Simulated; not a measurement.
# In33O47 at 2 levels of theory: results, times and hardware

The system is a supercell of composition In33O47. A run at the HSE06 level (80 atoms, 1×1×1 shifted k mesh) took 81 s, on one NVIDIA GB300 GPU and 8 threads of an Arm Neoverse V2. Every run below took under five minutes.

Cell: 80 atoms, edges of 10.161 Å, angles of 90°, 13.12 Å³ per atom. Single point with forces, populations and analysis of states, run with an electronic-structure code. Settings: plane waves to 420 eV with PAW; a 1×1×1 shifted k mesh; spin-polarised; symmetry off. HSE06 took 81 s on one NVIDIA GB300 GPU and 8 threads of an Arm Neoverse V2. Result: gap 0.72 eV, largest force 0.252 eV/Å, net moment 1.00 μB.

At one k point in this cell, the results of HSE06 may be off.

Starting cell: 80 atoms, edges of 10.161 Å, angles of 90°, 13.12 Å³ per atom. Its atoms' positions may differ from those above. Relaxation of the atoms, computed with an electronic-structure code. Further output: populations. Settings: plane waves to 420 eV with PAW; a 1×1×1 shifted k mesh; spin-polarised; symmetry off. PBEsol took 26 s on one NVIDIA GB300 GPU and 8 threads of an Arm Neoverse V2. Result: gap 0.21 eV, net moment 1.00 μB.

The HSE06 run was launched with `dft run in.yaml --threads 8 --pin off --max-ram 118750MiB --runs-dir r --events-out ev --progress --plain --backend cuda --devices 0,`.

Times are wall-clock times, each measured once on a host shared with other jobs, which makes it rough. Other jobs may have used the GPU too. The program was a development build of December 2026, and later builds may differ in speed. With spin, its times can include a search for a lower state. Gaps lie between the cell's highest filled and lowest empty level on the k mesh. Results belong to these settings; their convergence is not shown here.
